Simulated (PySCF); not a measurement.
# The cost of calculations on C6H9FO2

C6H9FO2 (SMILES COC(=O)C(C)C=CF) has 18 atoms, and is taken here as neutral and with spin multiplicity 1. A run at the B3LYP/def2-SVP level (171 basis functions) needed 19 s in PySCF, on 1 thread of an Intel Xeon Platinum 8259CL (Cascade Lake). Every run below took under a minute.

Neighbour distances: C–F 1.35 Å, C–O 1.20 to 1.42 Å, C–C 1.32 to 1.54 Å, C–H 1.08 to 1.09 Å. Single points, run with PySCF 2.14.0 (with in-house routines). Settings: density fitting. Each one ran with 1 thread of an Intel Xeon Platinum 8259CL (Cascade Lake).

| Method | Basis | Energy (hartree) | HOMO–LUMO gap (eV) | Dipole (D) | Wall time | Notes |
| --- | --- | --- | --- | --- | --- | --- |
| OPBE | cc-pVDZ (171 functions) | −484.14483 | 5.27 | 1.19 | 22 s | continuum solvent, dichloromethane |
| B3LYP | def2-SVP (171 functions) | −483.97221 | 7.08 | 1.06 | 19 s | continuum solvent, benzene |

No cost ratio is given, since the runs differ in settings.

Times are wall-clock times, each measured once on a shared host, where other jobs can slow it. The results hold for the settings shown, and need not be converged.
